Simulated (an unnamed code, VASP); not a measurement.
SO2: results and run times by method

The system is a crystal of composition SO2. A run at the G₀W₀@PBE level (6 atoms, 2×4×4 k mesh) took 11 min in VASP, with 1 MPI rank on an Intel Xeon 6975P-C (Granite Rapids).

Cell: 6 atoms, space group Aea2, edges of 6.070, 4.272 and 4.272 Å, angles of 88.1°, 90° and 90°, 18.45 Å³ per atom. Single points, computed with VASP 6.6.1. Settings: no spin polarisation.

Method      Basis                     k mesh  Gap (eV)  Pressure (GPa)  Largest force (eV/Å)  Wall time  Hardware                                                 Notes
PBE-D3(BJ)  PAW (O, S), 520 eV        4×4×4   2.78      3.4             1.706                 41 s       1 MPI rank, Intel Xeon Platinum 8259CL (Cascade Lake)    also forces and stress
r²SCAN      PAW (O, S), 580 eV        6×8×8   3.09      1.0             0.942                 9.9 min    1 MPI rank, Intel Xeon Platinum 8488C (Sapphire Rapids)  also forces, stress and field gradients
G₀W₀@LDA    PAW (O_GW, S_GW), 450 eV  2×4×4   6.29      –               –                     5.9 min    1 MPI rank, Intel Xeon 6975P-C (Granite Rapids)          165 bands; screening to 70 eV; PRECFOCK = Fast
G₀W₀@PBE    PAW (O_GW, S_GW), 450 eV  2×4×4   6.42      –               –                     11 min     1 MPI rank, Intel Xeon 6975P-C (Granite Rapids)          269 bands; screening to 100 eV; PRECFOCK = Fast
evGW₀@PBE   PAW (O_GW, S_GW), 450 eV  2×4×4   7.05      –               –                     56 min     1 MPI rank, Intel Xeon Platinum 8175M (Skylake)          165 bands; screening to 70 eV; 4 iterations; PRECFOCK = Fast

No ratio to PBE-D3(BJ) is drawn for the higher levels, since the runs differ in hardware and settings. The 6.29 eV of G₀W₀@LDA is a quasiparticle gap; its starting point has 2.71 eV. The forces show that the atoms are well away from equilibrium. The time of r²SCAN includes a first step with PBE, which took 2.4 min. Of the 56 min for evGW₀@PBE, the GW step itself took 47 min. A busy host probably lengthened the run of G₀W₀@LDA.

Another cell: 6 atoms, space group Aea2, edges of 6.075, 4.270 and 4.270 Å, angles of 87.7°, 90° and 90°, 18.45 Å³ per atom. Single points with forces, stress, populations and fields on a grid, run with the unnamed code. Settings: plane waves to 420 eV with PAW; a 2×4×4 k mesh; no spin polarisation. Each run used 4 threads of an Arm Neoverse V1.

Method                           Gap (eV)  Pressure (GPa)  Largest force (eV/Å)  Notes
PBE                              2.63      1.2             0.006
HF                               12.41     −10.8           4.457                 also DOS
dielectric-dependent PBE hybrid  6.57      −6.6            2.564                 also DOS

No ratio to PBE is drawn for dielectric-dependent PBE hybrid, since the runs differ in settings. The gap is 3.94 eV wider with dielectric-dependent PBE hybrid than with PBE.

Starting cell: 6 atoms, space group Aea2, edges of 6.070, 4.272 and 4.272 Å, angles of 88.1°, 90° and 90°, 18.45 Å³ per atom. Relaxations of the atoms, computed with the unnamed code. Settings: no spin polarisation.

Method      Basis        k mesh  Gap (eV)  Notes
PBE-D3(BJ)  PAW, 420 eV  4×6×6   2.62
r²SCAN      PAW, 500 eV  6×8×8   2.99      also populations, fields on a grid and field gradients

Each step of the G₀W₀@PBE run was launched with:
    mpirun -np 1 vasp_std > vasp.out

Each time is the wall time of a single run on a host shared with other jobs, which makes it rough. Gaps are read on the k mesh, which can miss the band edges. Results belong to these settings; their convergence is not shown here.
